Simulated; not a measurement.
# The cost of calculations on AlSi2H3

AlSi2H3 (SMILES [AlH][Si+]=[SiH2]) has 6 atoms, and is taken here with a charge of +1 and with spin multiplicity 2. A run at the r²SCAN-D4/def2-SVP level (69 basis functions) took 4.8 s, on 1 thread of an Arm Neoverse V1. Every run below took under ten seconds.

Neighbour distances: Si–Si 2.34 Å, Al–Si 2.39 Å, Si–H 1.48 Å, Al–H 1.60 Å. Single points, computed with an electronic-structure code. Settings: unrestricted. Hardware for each run: 1 thread of an Arm Neoverse V1.

| Method | Basis | Energy (hartree) | Wall time | Notes |
| --- | --- | --- | --- | --- |
| r²SCAN-D4 | def2-SVP (69 functions) | −822.50468 | 4.8 s | no search from other starts |
| HF | STO-3G (30 functions) | −811.69773 | 0.36 s |  |

No cost ratio is given, since the runs differ in settings.

The r²SCAN-D4/def2-SVP run was launched with `dft run input.yaml --threads 1 --pin off --max-ram 2610MiB --events-out events.jsonl --progress --plain --runs-dir runs`.

Times are wall-clock times, each measured once on a host shared with other jobs, which makes it rough. The times of the program are those of a development build of December 2026. Unless noted, its times include a search for a lower state from other starts. The results hold for the settings shown, and need not be converged.
